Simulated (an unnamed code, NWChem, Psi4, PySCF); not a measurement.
# Timings for CH3P: PBE and more

CH3P (SMILES C=P) has 5 atoms, and is taken here as neutral and with spin multiplicity 1.

Neighbour distances: C–P 1.66 Å, P–H 1.41 Å, C–H 1.08 Å. Single points, run with the unnamed code. Settings: STO-3G (17 functions). Each one ran with 1 thread of an Arm Neoverse V1.

| Method | Energy (hartree) | Correlation energy (hartree) | Wall time | Notes |
| --- | --- | --- | --- | --- |
| PBE | −376.63837 | – | 0.89 s |  |
| SVWN5 | −375.18557 | – | 0.66 s |  |
| r²SCAN | −376.82333 | – | 2.3 s |  |
| HF | −375.98592 | – | 0.10 s |  |
| B3LYP | −376.86811 | – | 0.95 s |  |
| PBE0 | −376.69222 | – | 0.89 s |  |
| ωB97M-V | −376.88043 | – | 13 s |  |
| B2PLYP | −376.64047 | – | 1.2 s | 6 frozen orbitals |
| MP2 | −376.10414 | −0.11822 | 0.10 s | 6 frozen orbitals |
| RPA@PBE | −376.19175 | −0.21236 | 1.3 s | 6 frozen orbitals |
| CCSD(T) | −376.13724 | −0.15132 | 0.14 s | 6 frozen orbitals |
| CCSDT | −376.13736 | −0.15144 | 0.22 s | 6 frozen orbitals |
| CCSDT(Q) | −376.13797 | −0.15206 | 0.24 s | 6 frozen orbitals |
| CCSDTQ | −376.13803 | −0.15211 | 2.1 s | 6 frozen orbitals |
| full CI | −376.13805 | – | 1.2 s | 6 frozen orbitals |

With matching settings and hardware, B2PLYP took about 0.10 times as long as ωB97M-V, and RPA@PBE about 0.10 times. A ratio under one can come from fewer iterations or a quieter host. No ratio to ωB97M-V is drawn for the other higher levels, because of different settings or a very short run. CCSDTQ lies 0.79 millihartree below CCSD(T).

The geometry is the same as above. Single points, computed with PySCF 2.14.0. Settings: STO-3G (17 functions). Each one ran with 1 thread of an Intel Xeon Platinum 8259CL (Cascade Lake).

| Method | Energy (hartree) | Correlation energy (hartree) | HOMO–LUMO gap (eV) | Dipole (D) | Notes |
| --- | --- | --- | --- | --- | --- |
| PBE | −376.63837 | – | 4.89 | 0.42 |  |
| r²SCAN | −376.82334 | – | 5.32 | 0.40 |  |
| PBE0 | −376.69222 | – | 7.14 | 0.45 |  |
| B2PLYP | −376.64047 | – | – | – | 6 frozen orbitals |
| MP2 | −376.10414 | −0.11822 | – | – | 6 frozen orbitals |
| CISD | −376.12523 | −0.13931 | – | – | 6 frozen orbitals |
| CCSD(T) | −376.13724 | −0.15132 | – | – | 6 frozen orbitals |
| CCSDT(Q) | −376.13797 | −0.15206 | – | – | 6 frozen orbitals |

CCSDT(Q) lies 0.73 millihartree below CCSD(T).

The geometry is the same as above. Single points, run with Psi4 1.11.

| Method | Basis | Energy (hartree) | Correlation energy (hartree) | HOMO–LUMO gap (eV) | Dipole (D) | Hardware | Notes |
| --- | --- | --- | --- | --- | --- | --- | --- |
| PBE | def2-TZVP (86 functions) | −381.02830 | – | 4.05 | 0.94 | 1 thread, Intel Xeon Platinum 8259CL (Cascade Lake) |  |
| HF | def2-SVP (47 functions) | −380.17083 | – | 11.90 | 1.08 | 1 thread, Intel Xeon Platinum 8375C (Ice Lake) |  |
| ωB97M-V | def2-TZVPP (115 functions) | −381.19791 | – | 10.23 | 0.83 | 1 thread, AMD EPYC 7571 |  |
| B2PLYP | 3-21G (28 functions) | −379.03411 | – | – | – | 1 thread, Intel Xeon Platinum 8259CL (Cascade Lake) | 6 frozen orbitals; density fitting for correlation |
| MP2 | def2-SVP (47 functions) | −380.42676 | −0.25592 | – | – | 1 thread, Intel Xeon Platinum 8581C (Emerald Rapids) | 6 frozen orbitals |
| CCSD | def2-TZVPP (115 functions) | −380.68210 | −0.34608 | – | – | 1 thread, AMD EPYC 9R45 (Zen 5) | 6 frozen orbitals |

No ratio to PBE/def2-TZVP is drawn for the higher levels, since the runs differ in hardware or settings.

The geometry is the same as above. Single points, run with NWChem 7.3.0. Each run used 1 thread of an Intel Xeon Platinum 8559C (Emerald Rapids).

| Method | Basis | Energy (hartree) | Correlation energy (hartree) | HOMO–LUMO gap (eV) | Dipole (D) | Notes |
| --- | --- | --- | --- | --- | --- | --- |
| PBE | def2-TZVP (86 functions) | −381.02830 | – | 4.05 | 0.94 | also forces |
| r²SCAN | 6-311+G** (70 functions) | −381.18070 | – | 4.43 | 1.07 | also forces |
| HF | def2-SVP (47 functions) | −380.17083 | – | 11.90 | 1.08 | also forces |
| CAM-B3LYP | 6-311+G** (70 functions) | −381.21762 | – | 8.33 | 0.96 | also forces |
| B2PLYP | 3-21G (28 functions) | −379.03413 | – | – | – | 6 frozen orbitals |
| MP2 | def2-SVP (47 functions) | −380.42676 | −0.25592 | – | – | 6 frozen orbitals; also forces |

The CCSD/def2-TZVPP run was launched with `psi4 -i input.in -o input.out -n 1`.

Times are wall-clock times, each measured once on a host shared with other jobs, which makes it rough. The unnamed code was a development build of December 2026, and later builds may differ in speed. Unless noted, its times include a search for a lower state from other starts. Results belong to these settings; their convergence is not shown here.
